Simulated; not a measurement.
# What HF and r²SCAN cost for C5H5BrF2

C5H5BrF2 (SMILES C=C1C(F)C(Br)C1F) has 13 atoms, and is taken here as neutral and with spin multiplicity 1. A run at the r²SCAN-D4/def2-SVP level (155 basis functions) took 1.9 s, on 4 threads of an Arm Neoverse V2. Every run below took under ten seconds.

Neighbour distances: C–Br 1.93 Å, C–F 1.36 to 1.37 Å, C–C 1.32 to 1.55 Å, C–H 1.08 to 1.10 Å. Single points, computed with an electronic-structure code. Each one ran with 4 threads of an Arm Neoverse V2.

| Method | Basis | Energy (hartree) | Wall time | Notes |
| --- | --- | --- | --- | --- |
| r²SCAN-D4 | def2-SVP (155 functions) | −2966.49885 | 1.9 s | no search from other starts |
| HF | STO-3G (58 functions) | −2930.62252 | 0.22 s |  |

No ratio is drawn from the two times, since the runs differ in settings.

The r²SCAN-D4/def2-SVP run was launched with `dft run input.yaml --threads 4 --pin off --max-ram 7830MiB --events-out events.jsonl --progress --plain --runs-dir runs`.

Each time is the wall time of a single run on a host shared with other jobs, which makes it rough. The program was a development build of December 2026, and later builds may differ in speed. Unless noted, its times include a search for a lower state from other starts. The results hold for the settings shown, and need not be converged.
